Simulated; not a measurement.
# The cost of calculations on C2H9AlS

C2H9AlS (SMILES CC[SH+][AlH3-]) has 13 atoms, and is taken here as neutral and with spin multiplicity 1. A run at the r²SCAN-D4/def2-SVP level (109 basis functions) took 2.3 s, on 2 threads of an Arm Neoverse V1. Every run below took under ten seconds.

Neighbour distances include: Al–S 2.46 Å, C–S 1.83 Å, C–C 1.51 Å, S–H 1.34 Å. Single points, run with an electronic-structure code. Hardware for each run: 2 threads of an Arm Neoverse V1.

| Method | Basis | Energy (hartree) | HOMO–LUMO gap (eV) | Wall time | Notes |
| --- | --- | --- | --- | --- | --- |
| r²SCAN-D4 | def2-SVP (109 functions) | −721.85882 | 6.00 | 2.3 s | no search from other starts |
| HF | STO-3G (37 functions) | −712.21817 | – | 0.16 s |  |

No cost ratio is given, since the runs differ in settings.

The r²SCAN-D4/def2-SVP run was launched with `dft run input.yaml --threads 2 --pin off --max-ram 5220MiB --events-out events.jsonl --progress --plain --runs-dir runs`.

Times are wall-clock times, each measured once on a shared host, where other jobs can slow it. The times of the program are those of a development build of December 2026. Unless noted, its times include a search for a lower state from other starts. Results belong to these settings; their convergence is not shown here.
